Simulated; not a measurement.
Timings for Fe2CuN2: PBE and r²SCAN

The system is a periodic cell of composition Fe2CuN2. A relaxation of cell and atoms at the r²SCAN level (5 atoms, 6×6×4 k mesh) finished in 44 s, on 1 thread of a virtual AMD Turin (Zen 5).

Starting cell: 5 atoms, edges of 2.980, 2.980 and 6.894 Å, angles of 90.2°, 90.2° and 59.8°, 10.58 Å³ per atom. Relaxations of cell and atoms, run with an electronic-structure code. Settings: no spin polarisation.

Method  Basis        k mesh   Relaxed volume (Å³/atom)  Gap (eV)  Wall time  Hardware
PBE     PAW, 420 eV  14×14×6  10.58                     none      3.5 min    1 thread, Arm Neoverse V2
r²SCAN  PAW, 500 eV  6×6×4    10.31                     none      44 s       1 thread, virtual AMD Turin (Zen 5)

No cost ratio is given, since the runs differ in hardware and settings.

The r²SCAN run was launched with:
    dft run input.yaml --threads 1 --pin off --max-ram 3072MiB --backend cpu --events-out ev --progress --plain --runs-dir out

Times are wall-clock times, each measured once on a shared host, where other jobs can slow it. The program was a development build of December 2026, and later builds may differ in speed. The results hold for the settings shown, and need not be converged.
